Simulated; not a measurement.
# The cost of calculations on Ti35MnO72

The system is a supercell of composition Ti35MnO72 with a charge of −1 per cell. A run at the HSE06 level (108 atoms, 1×1×1 shifted k mesh) finished in 95 s, on one NVIDIA GB200 GPU and 8 threads of an Arm Neoverse V2. Every run below took under five minutes.

Cell: 108 atoms, edges of 11.311, 11.311 and 9.548 Å, angles of 90°, 11.31 Å³ per atom. Single point with forces, populations and analysis of states, computed with an electronic-structure code. Settings: plane waves to 420 eV with PAW; a 1×1×1 shifted k mesh; no spin polarisation; symmetry off. HSE06 took 95 s on one NVIDIA GB200 GPU and 8 threads of an Arm Neoverse V2. Result: gap 2.07 eV, largest force 1.340 eV/Å.

The forces show that the atoms are well away from equilibrium.

Starting cell: 108 atoms, edges of 11.311, 11.311 and 9.548 Å, angles of 90°, 11.31 Å³ per atom. Its atoms' positions may differ from those above. Relaxation of the atoms, computed with an electronic-structure code. Further output: populations. Settings: plane waves to 420 eV with PAW; a 1×1×1 shifted k mesh; spin-polarised; symmetry off. PBEsol took 9.9 s on one NVIDIA GB200 GPU and 8 threads of an Arm Neoverse V2. Result: gap 0.37 eV, net moment 4.00 μB.

The HSE06 run was launched with `dft run in.yaml --threads 8 --pin off --max-ram 118750MiB --runs-dir r --events-out ev --progress --plain --backend cuda --devices 0, --max-vram 170GiB`.

Each time is the wall time of a single run on a host shared with other jobs, which makes it rough. Other jobs may have used the GPU too. The times of the program are those of a development build of December 2026. With spin, its times can include a search for a lower state. Gaps lie between the cell's highest filled and lowest empty level on the k mesh. The results hold for the settings shown, and need not be converged.
